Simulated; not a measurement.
# The cost of calculations on C3H4F2

C3H4F2 (SMILES C=C(F)CF) has 9 atoms, and is taken here as neutral and with spin multiplicity 3, which need not be its ground state. A run at the B3LYP/6-31G* level (83 basis functions) needed 13 s, on 1 thread of an Arm Neoverse V1.

Neighbour distances: C–F 1.34 to 1.37 Å, C–C 1.32 to 1.49 Å, C–H 1.08 to 1.10 Å. Single points, computed with an electronic-structure code. Settings: unrestricted. Each run used 1 thread of an Arm Neoverse V1.
- HF (3-21G, 53 functions): 0.95 s; energy −312.91901 hartree
- B3LYP (6-31G*, 83 functions): 13 s; energy −316.19332 hartree

No cost ratio is given, since the runs differ in settings.

The B3LYP/6-31G* run was launched with `dft run run.yaml --threads 1 --pin off --max-ram 2610MiB --events-out events.jsonl --progress --plain --runs-dir runs`.

Times are wall-clock times, each measured once on a host shared with other jobs, which makes it rough. The times of the program are those of a development build of December 2026. Unless noted, its times include a search for a lower state from other starts. The results hold for the settings shown, and need not be converged.
